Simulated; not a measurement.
# How long does r²SCAN take for KNa7?

The system is a crystal of composition KNa7. A run at the r²SCAN level (8 atoms, 6×6×6 k mesh) finished in 1.8 min, on 1 thread of an AMD EPYC 7B13 (Zen 3). Every run below took under five minutes.

Cell: 8 atoms, space group Fm-3m, edges of 7.748 Å, angles of 60°, 41.11 Å³ per atom. Single points with forces and stress, computed with an electronic-structure code. Settings: no spin polarisation. Hardware for each run: 1 thread of an AMD EPYC 7B13 (Zen 3).

| Method | Basis | k mesh | Gap (eV) | Pressure (GPa) | Wall time | Notes |
| --- | --- | --- | --- | --- | --- | --- |
| PBE | PAW, 420 eV | 4×4×4 | none | 0.0 | 6.5 s |  |
| r²SCAN | PAW, 500 eV | 6×6×6 | none | 0.1 | 1.8 min | also bands on a path, DOS, Bader charges, populations and fields on a grid |

No cost ratio is given, since the runs differ in settings.

The r²SCAN run was launched with `dft run input.yaml --threads 1 --pin off --max-ram 2560MiB --backend cpu --events-out ev --progress --plain --runs-dir out`.

Each time is the wall time of a single run on a shared host, where other jobs can slow it. The times of the program are those of a development build of December 2026. The results hold for the settings shown, and need not be converged.
